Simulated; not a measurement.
# Timings for B6P6: PBE, PBE0 and more

B6P6 has 12 atoms, and is taken here with a charge of −1 and with spin multiplicity 2. A run at the PBE0-D4/def2-TZVP level (408 basis functions) needed 1.7 min, on 4 threads of an Arm Neoverse V1.

Neighbour distances: P–P 2.30 to 2.35 Å, B–P 1.88 to 2.38 Å, B–B 1.55 to 2.02 Å. Single points, computed with an electronic-structure code. Settings: def2-TZVP (408 functions); unrestricted; no search from other starts. Hardware for each run: 4 threads of an Arm Neoverse V1.

| Method | Energy (hartree) | Wall time | Notes |
| --- | --- | --- | --- |
| PBE-D4 | −2196.29248 | 57 s | started from an earlier run |
| HF | −2192.54575 | 53 s | started from an earlier run |
| PBE0-D4 | −2196.46405 | 1.7 min |  |

No ratio to PBE-D4 is drawn for PBE0-D4, since the runs differ in settings. The highest filled level lies above zero in at least one run, where the extra charge is then held only by the finite basis.

The PBE0-D4 run was launched with `dft run in.yaml --threads 4 --pin off --events-out ev --progress --plain --max-ram 6963MiB`.

Times are wall-clock times, each measured once on a shared host, where other jobs can slow it. The times of the program are those of a development build of December 2026. Results belong to these settings; their convergence is not shown here.
